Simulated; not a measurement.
PbSe at 2 levels of theory: results, times and hardware

The system is a periodic cell of composition PbSe. A run at the HSE06 level (64 atoms, 1×1×1 k mesh) finished in 44 s, on one NVIDIA H100 GPU and 11 threads of an AMD EPYC 7R13 (Zen 3).

Cell: 64 atoms, space group Fm-3m, edges of 12.200 Å, angles of 90°, 28.37 Å³ per atom. Single points with forces, populations and analysis of states, computed with an electronic-structure code. Settings: a 1×1×1 k mesh; no spin polarisation. Each one ran with one NVIDIA H100 GPU and 11 threads of an AMD EPYC 7R13 (Zen 3).

Method  Basis        Gap (eV)  Wall time  Notes
r²SCAN  PAW, 500 eV  0.52      6.4 s      also fields on a grid
HSE06   PAW, 420 eV  0.71      44 s

No ratio is drawn from the two times, since the runs differ in settings.

The HSE06 run was launched with:
    dft run in.yaml --threads 11 --pin off --max-ram 112100MiB --runs-dir r --events-out ev --progress --plain --backend cuda --devices 0, --max-vram 75GiB

Each time is the wall time of a single run on a shared host, where other jobs can slow it. Other jobs may have used the GPU too. The times of the program are those of a development build of December 2026. Gaps are read on the k mesh, which can miss the band edges. The results hold for the settings shown, and need not be converged.
